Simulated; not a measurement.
# What CAM-B3LYP and B3LYP cost for C3H8FNSi

C3H8FNSi (SMILES NC(F)=CC[SiH3]) has 14 atoms, and is taken here as neutral and with spin multiplicity 1. A geometry optimisation at the B3LYP-D4/def2-SVP level (128 basis functions) finished in 27 s, on 2 threads of an Intel Xeon Platinum 8488C (Sapphire Rapids). Every run below took under a minute.

Neighbour distances at the start include: Si–C 1.89 Å, C–F 1.34 Å, C–N 1.32 Å, C–C 1.40 to 1.44 Å. Geometry optimisations, computed with an electronic-structure code.
- B3LYP-D4 (def2-SVP, 128 functions): 27 s on 2 threads of an Intel Xeon Platinum 8488C (Sapphire Rapids); energy −562.94009 hartree, dipole 2.73 D
- CAM-B3LYP (STO-3G, 42 functions; no search from other starts): 28 s on 1 thread of an Arm Neoverse V2; energy −556.07608 hartree, dipole 1.67 D

No ratio is drawn from the two times, since the runs differ in hardware and settings.

The B3LYP-D4/def2-SVP run was launched with `dft run input.yaml --threads 2 --pin off --max-ram 3072MiB --backend cpu --events-out ev --progress --plain --runs-dir out`.

Each time is the wall time of a single run on a host shared with other jobs, which makes it rough. The program was a development build of December 2026, and later builds may differ in speed. Unless noted, its times include a search for a lower state from other starts. Results belong to these settings; their convergence is not shown here.
